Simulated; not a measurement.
# What PBE and B3LYP cost for CH4BClSSi

CH4BClSSi (SMILES BC(=S)[SiH2]Cl) has 9 atoms, and is taken here as neutral and with spin multiplicity 1. A geometry optimisation at the B3LYP-D4/def2-SVP level (102 basis functions) took 2.4 min, on 2 threads of an Arm Neoverse N1. Every run below took under five minutes.

Neighbour distances at the start include: Si–Cl 2.10 Å, C–S 1.45 Å, Si–C 1.78 Å, B–C 1.62 Å. Geometry optimisations, run with an electronic-structure code. Settings: def2-SVP (102 functions).
- PBE (unrestricted): 59 s on 2 threads of an Intel Xeon Platinum 8488C (Sapphire Rapids); energy −1212.23123 hartree, dipole 2.07 D
- B3LYP-D4 (no search from other starts): 2.4 min on 2 threads of an Arm Neoverse N1; energy −1212.90826 hartree, dipole 1.73 D

No cost ratio is given, since the runs differ in hardware and settings.

The B3LYP-D4 run was launched with `dft run input.yaml --threads 2 --pin off --max-ram 3072MiB --backend cpu --events-out ev --progress --plain --runs-dir out`.

Times are wall-clock times, each measured once on a host shared with other jobs, which makes it rough. The times of the program are those of a development build of December 2026. Unless noted, its times include a search for a lower state from other starts. The results hold for the settings shown, and need not be converged.
